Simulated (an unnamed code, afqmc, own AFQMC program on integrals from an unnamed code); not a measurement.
What PBE cost for YOCl

YOCl has 3 atoms, and is taken here as neutral and with spin multiplicity 3, which need not be its ground state.

Neighbour distances: Y–Cl 2.43 Å, Y–O 2.05 Å. Single points, computed with the unnamed code. Settings: unrestricted; core potential.

Method    Basis                       Energy (hartree)  Correlation energy (hartree)  Wall time  Hardware                                           Notes
PBE       def2-TZVP (108 functions)   −573.55274        –                             23 s       1 thread, AMD EPYC 7R13 (Zen 3)
r²SCAN    def2-TZVP (108 functions)   −573.76711        –                             52 s       1 thread, AMD EPYC 7R13 (Zen 3)
B3LYP     def2-TZVP (108 functions)   −573.84529        –                             11 s       1 thread, AMD EPYC 7R13 (Zen 3)
PBE0      def2-TZVP (108 functions)   −573.57251        –                             12 s       1 thread, AMD EPYC 7R13 (Zen 3)
ωB97M-V   def2-TZVP (108 functions)   −573.69510        –                             41 s       1 thread, AMD EPYC 7R13 (Zen 3)
B2PLYP    def2-TZVP (108 functions)   −573.49760        –                             16 s       1 thread, AMD EPYC 7R13 (Zen 3)                    10 frozen orbitals
CCSD(T)   def2-TZVPP (129 functions)  −572.84029        −0.46461                      41 s       1 × NVIDIA H100 + 1 thread, AMD EPYC 7R13 (Zen 3)  10 frozen orbitals
CCSD(T)   def2-QZVPP (208 functions)  −572.89923        −0.50451                      55 s       1 × NVIDIA H100 + 1 thread, AMD EPYC 7R13 (Zen 3)  10 frozen orbitals
CCSDT(Q)  def2-SVP (63 functions)     −572.45703        −0.34461                      55 s       1 × NVIDIA H100 + 1 thread, AMD EPYC 7R13 (Zen 3)  10 frozen orbitals

No ratio to PBE/def2-TZVP is drawn for the higher levels, because of different hardware or settings or searches for a lower state.

The geometry is the same as above. Single point, computed with afqmc (an in-house AFQMC program). Settings: def2-TZVP (108 functions); unrestricted; 16 correlated electrons; integrals made beforehand. AFQMC/HF (phaseless, with the HF trial state; statistical error 1.17 millihartree) result: energy −572.83520 hartree.

The AFQMC/HF/def2-TZVP run was launched with:
    afqmc ham --method phaseless --trial hf --walkers 1700 --populations 20 --least-time 40 --time-step 0.005 --steps-per-block 20 --equilibration-blocks 160 --max-blocks 4000 --target-error 0.0012000000000000001 --factor-cut 1e-05 --start spin_pure --seed 3794 --taylor-order 6

Each time is the wall time of a single run on a host shared with other jobs, which makes it rough. Other jobs may have used the GPU too. The unnamed code was a development build of December 2026, and later builds may differ in speed. Unless noted, its times include a search for a lower state from other starts. The results hold for the settings shown, and need not be converged.
